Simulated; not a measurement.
# C14 at 3 levels of theory: results, times and hardware

The system is a slab of composition C14. A run at the r²SCAN+rVV10 level (14 atoms, 6×6×1 k mesh) needed 1.9 min, on 4 threads of an Intel Xeon at 2.5 GHz (Skylake/Cascade Lake).

Cell: 14 atoms, edges of 6.438, 6.438 and 20.820 Å, angles of 90°, 90° and 120°. Single points with forces, computed with an electronic-structure code. Settings: a 6×6×1 k mesh; no spin polarisation. Each run used 4 threads of an Intel Xeon at 2.5 GHz (Skylake/Cascade Lake).
- PBEsol (plane waves to 420 eV with PAW (an earlier set)): 12 s; no gap, largest force 0.045 eV/Å
- r²SCAN+rVV10 (plane waves to 500 eV with PAW (an earlier set); also fields on a grid): 1.9 min; no gap, largest force 0.049 eV/Å

No ratio is drawn from the two times, since the runs differ in settings.

Another structure of this composition, at the start: 14 atoms, edges of 2.518, 2.518 and 27.847 Å, angles of 90°, 90° and 120°. Relaxation of the atoms, run with an electronic-structure code. Settings: plane waves to 500 eV with PAW; a 12×12×1 k mesh; no spin polarisation. r²SCAN took 3.5 min on 1 thread of an Intel Xeon at 2.7 GHz. Result: no gap.

The r²SCAN+rVV10 run was launched with `dft run input.yaml --threads 4 --pin off --max-ram 12288MiB --backend cpu --events-out ev --progress --plain --runs-dir out`.

Times are wall-clock times, each measured once on a shared host, where other jobs can slow it. The times of the program are those of a development build of December 2026. Results belong to these settings; their convergence is not shown here.
